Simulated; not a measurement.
# The cost of calculations on Ga64BAs63

The system is a supercell of composition Ga64BAs63. A run at the r²SCAN level (128 atoms, 2×2×2 shifted k mesh) needed 93 s, on one NVIDIA H100 GPU and 4 threads of an AMD EPYC 7R13 (Zen 3).

Cell: 128 atoms, edges of 16.023 Å, angles of 60°, 22.72 Å³ per atom. Single points with forces, run with an electronic-structure code. Settings: spin-polarised; total moment held. Each run used one NVIDIA H100 GPU and 4 threads of an AMD EPYC 7R13 (Zen 3).

| Method | Basis | k mesh | Gap (eV) | Largest force (eV/Å) | Net moment (μB) | Wall time | Notes |
| --- | --- | --- | --- | --- | --- | --- | --- |
| PBE | PAW (an earlier set), 420 eV | 1×1×1 | 0.02 | 0.087 | 2.00 | 9.2 s | started from an earlier run |
| r²SCAN | PAW (an earlier set), 500 eV | 2×2×2 shifted | none | 0.303 | 2.00 | 93 s |  |

No cost ratio is given, since the runs differ in settings.

Each time is the wall time of a single run on a host shared with other jobs, which makes it rough. Other jobs may have used the GPU too. The times of the program are those of a development build of December 2026. With spin, its times can include a search for a lower state. Gaps lie between the cell's highest filled and lowest empty level on the k mesh. Results belong to these settings; their convergence is not shown here.
